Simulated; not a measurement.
# The cost of calculations on C5H5ClO3

C5H5ClO3 (SMILES O=COC1=C(Cl)CCO1) has 14 atoms, and is taken here as neutral and with spin multiplicity 1. A run at the r²SCAN-D4/def2-SVP level (155 basis functions) needed 2.5 s, on 4 threads of an Arm Neoverse V1. Every run below took under ten seconds.

Neighbour distances: C–Cl 1.71 Å, C–O 1.19 to 1.43 Å, C–C 1.33 to 1.54 Å, C–H 1.09 to 1.10 Å. Single points, run with an electronic-structure code. Hardware for each run: 4 threads of an Arm Neoverse V1.
- r²SCAN-D4 (def2-SVP, 155 functions; no search from other starts): 2.5 s; energy −878.66787 hartree
- HF (STO-3G, 54 functions): 0.28 s; energy −866.01120 hartree

No ratio is drawn from the two times, since the runs differ in settings.

The r²SCAN-D4/def2-SVP run was launched with `dft run input.yaml --threads 4 --pin off --max-ram 7830MiB --events-out events.jsonl --progress --plain --runs-dir runs`.

Times are wall-clock times, each measured once on a host shared with other jobs, which makes it rough. The times of the program are those of a development build of December 2026. Unless noted, its times include a search for a lower state from other starts. The results hold for the settings shown, and need not be converged.
